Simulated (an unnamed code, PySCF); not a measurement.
# How long does CCSD(T) take for C5H10S?

C5H10S (SMILES CCCC(C)=S) has 16 atoms, and is taken here as neutral and with spin multiplicity 1. A run at the CCSD(T)/def2-SVP level (138 basis functions) finished in 16 s in the unnamed code, on 4 threads of an Arm Neoverse V2.

Neighbour distances: C–S 1.64 Å, C–C 1.51 to 1.55 Å, C–H 1.10 to 1.11 Å. Single points, computed with the unnamed code. Each run used 4 threads of an Arm Neoverse V2.
- MP2 (def2-TZVPP, 337 functions; 10 frozen orbitals): 7.8 s; energy −593.79450 hartree, correlation energy −1.03671 hartree
- CCSD(T) (def2-SVP, 138 functions; 10 frozen orbitals): 16 s; energy −593.35671 hartree, correlation energy −0.94759 hartree

No ratio is drawn from the two times, since the runs differ in settings.

Another geometry was used too. Neighbour distances: C–S 1.62 Å, C–C 1.49 to 1.54 Å, C–H 1.09 Å. TDDFT calculation with polarisability, run with PySCF 2.14.0 (with in-house routines). Settings: def2-SVPD (207 functions); density fitting; PBE0 (6 singlets and 2 triplets). Result: lowest singlet excitation 2.56 eV, HOMO–LUMO gap 4.33 eV.

Another geometry was used too. Neighbour distances: C–S 1.63 Å, C–C 1.49 to 1.54 Å, C–H 1.09 Å. Single point, computed with the unnamed code. Settings: def2-SVP (138 functions); no search from other starts. r²SCAN-D4 took 1.6 s on 4 threads of an Arm Neoverse V2. Result: energy −594.31306 hartree.

The CCSD(T)/def2-SVP run was launched with `dft run input.yaml --threads 4 --pin off --max-ram 8700MiB --events-out events.jsonl --progress --plain --runs-dir runs`.

Each time is the wall time of a single run on a host shared with other jobs, which makes it rough. The times of the unnamed code are those of a development build of December 2026. Unless noted, its times include a search for a lower state from other starts. The results hold for the settings shown, and need not be converged.
